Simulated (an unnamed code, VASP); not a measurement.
The cost of calculations on Ag

The system is a crystal of composition Ag. A relaxation of cell and atoms at the HSE06 level (1 atom, 6×6×6 k mesh) needed 21 s in the unnamed code, on one NVIDIA H100 GPU and 2 threads of an AMD EPYC 7R13 (Zen 3).

Starting cell: 1 atom, space group Im-3m, edges of 2.868 Å, angles of 109.5°, 18.15 Å³ per atom. Relaxations of cell and atoms, computed with the unnamed code. Settings: no spin polarisation.

Method   Basis        k mesh    Relaxed volume (Å³/atom)  Gap (eV)  Wall time  Hardware
PBE      PAW, 420 eV  11×11×11  17.99                     none      2.1 s      2 threads, Arm Neoverse V1
r²SCAN   PAW, 500 eV  11×11×11  17.42                     none      5.9 s      2 threads, Arm Neoverse V2
HF       PAW, 420 eV  6×6×6     22.47                     none      52 s       1 × NVIDIA H100 + 2 threads, AMD EPYC 7R13 (Zen 3)
HSE06    PAW, 420 eV  6×6×6     17.98                     none      21 s       1 × NVIDIA H100 + 2 threads, AMD EPYC 7R13 (Zen 3)
PBE0     PAW, 420 eV  6×6×6     17.89                     none      27 s       1 × NVIDIA H100 + 2 threads, AMD EPYC 7R13 (Zen 3)
PBEsol0  PAW, 420 eV  6×6×6     16.99                     none      57 s       1 × NVIDIA H100 + 2 threads, AMD EPYC 7R13 (Zen 3)

No ratio to PBE is drawn for the higher levels, since the runs differ in hardware and settings.

The cell is the same as at the start above. Single points with fields on a grid, computed with VASP 6.6.1. Settings: plane waves to 520 eV with PAW (Ag); no spin polarisation.

Method  k mesh    Gap (eV)  Pressure (GPa)  Hardware
PBEsol  15×15×15  none      −7.4            1 MPI rank, Intel Xeon 6975P-C (Granite Rapids)
r²SCAN  15×15×15  none      −3.7            1 MPI rank, Intel Xeon 6975P-C (Granite Rapids)
PBE0    6×6×6     none      −1.4            1 MPI rank, Intel Xeon Platinum 8488C (Sapphire Rapids)

Each step of the PBE0 (VASP) run was launched with:
    mpirun -np 1 vasp_std > vasp.out

Each time is the wall time of a single run on a shared host, where other jobs can slow it. Other jobs may have used the GPU too. The unnamed code was a development build of December 2026, and later builds may differ in speed. The results hold for the settings shown, and need not be converged.
